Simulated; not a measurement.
# C3H8OSi at 11 levels of theory: results, times and hardware

C3H8OSi (SMILES C=COC[SiH3]) has 13 atoms, and is taken here as neutral and with spin multiplicity 1. A run at the CCSD(T)/def2-TZVPP level (278 basis functions) took 3.5 min, on 4 threads of an Arm Neoverse V2.

Neighbour distances include: Si–C 1.89 Å, C–O 1.35 to 1.42 Å, C–C 1.33 Å, Si–H 1.48 to 1.49 Å. Single points, computed with an electronic-structure code. Each run used 4 threads of an Arm Neoverse V2.

| Method | Basis | Energy (hartree) | Correlation energy (hartree) | HOMO–LUMO gap (eV) | Dipole (D) | Wall time | Notes |
| --- | --- | --- | --- | --- | --- | --- | --- |
| BLYP-D4 | def2-TZVPP (278 functions) | −483.82858 | – | 5.37 | – | 3.5 s |  |
| revPBE-D4 | def2-TZVPP (278 functions) | −483.79500 | – | 5.42 | – | 5.5 s |  |
| B97M-V | def2-TZVPP (278 functions) | −483.79205 | – | 5.84 | – | 9.5 s |  |
| r²SCAN-D4 | def2-TZVPP (278 functions) | −483.74969 | – | 5.87 | 0.74 | 5.5 s | also forces |
| HSE06-D4 | def2-TZVPP (278 functions) | −483.52426 | – | 6.68 | – | 3.3 s |  |
| LC-ωPBE | def2-TZVPP (278 functions) | −483.67279 | – | 12.20 | – | 2.9 s |  |
| PBE0-D4 | def2-TZVPP (278 functions) | −483.54227 | – | 7.45 | – | 4.8 s |  |
| PBE-QIDH | def2-TZVPP (278 functions) | −483.42022 | – | – | – | 6.0 s | 9 frozen orbitals |
| MP2 | def2-QZVPP (538 functions) | −483.03856 | −0.92089 | – | – | 27 s | 9 frozen orbitals |
| RPA@PBE | def2-TZVPP (278 functions) | −483.49012 | −1.45230 | – | – | 6.5 s | 9 frozen orbitals |
| CCSD(T) | def2-TZVPP (278 functions) | −483.04824 | −0.94867 | – | – | 3.5 min | 9 frozen orbitals |

With matching settings and hardware, PBE-QIDH/def2-TZVPP took about 0.63 times as long as B97M-V/def2-TZVPP, RPA@PBE/def2-TZVPP about 0.69 times and CCSD(T)/def2-TZVPP about 22 times. A ratio under one can come from fewer iterations or a quieter host. No ratio to B97M-V/def2-TZVPP is drawn for PBE0-D4/def2-TZVPP or MP2/def2-QZVPP, because of different settings or possibly different loads on the hosts.

The CCSD(T)/def2-TZVPP run was launched with `dft run in.yaml --threads 4 --pin off --events-out ev --progress --plain --max-ram 10444MiB`.

Times are wall-clock times, each measured once on a host shared with other jobs, which makes it rough. The program was a development build of December 2026, and later builds may differ in speed. Unless noted, its times include a search for a lower state from other starts. The results hold for the settings shown, and need not be converged.
